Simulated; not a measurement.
# AgO: results and run times by method

The system is a crystal of composition AgO. A run at the r²SCAN level (6 atoms, 12×12×4 k mesh) needed 29 s, on 1 thread of an AMD EPYC 7B13 (Zen 3). Every run below took under five minutes.

Cell: 6 atoms, space group P3_221, edges of 3.331, 3.331 and 8.191 Å, angles of 90°, 90° and 120°, 13.12 Å³ per atom. Single points with forces and stress, computed with an electronic-structure code. Settings: a 12×12×4 k mesh; no spin polarisation. Each run used 1 thread of an AMD EPYC 7B13 (Zen 3).
- PBE (plane waves to 420 eV with PAW; also bands on a path, DOS, Bader charges, populations and fields on a grid): 1.8 min; no gap, pressure 0.0 GPa, largest force 0.000 eV/Å
- r²SCAN (plane waves to 500 eV with PAW): 29 s; no gap, pressure −5.1 GPa, largest force 0.026 eV/Å

No ratio is drawn from the two times, since the runs differ in settings.

The r²SCAN run was launched with `dft run input.yaml --threads 1 --pin off --max-ram 2560MiB --backend cpu --events-out ev --progress --plain --runs-dir out`.

Each time is the wall time of a single run on a shared host, where other jobs can slow it. The program was a development build of December 2026, and later builds may differ in speed. The results hold for the settings shown, and need not be converged.
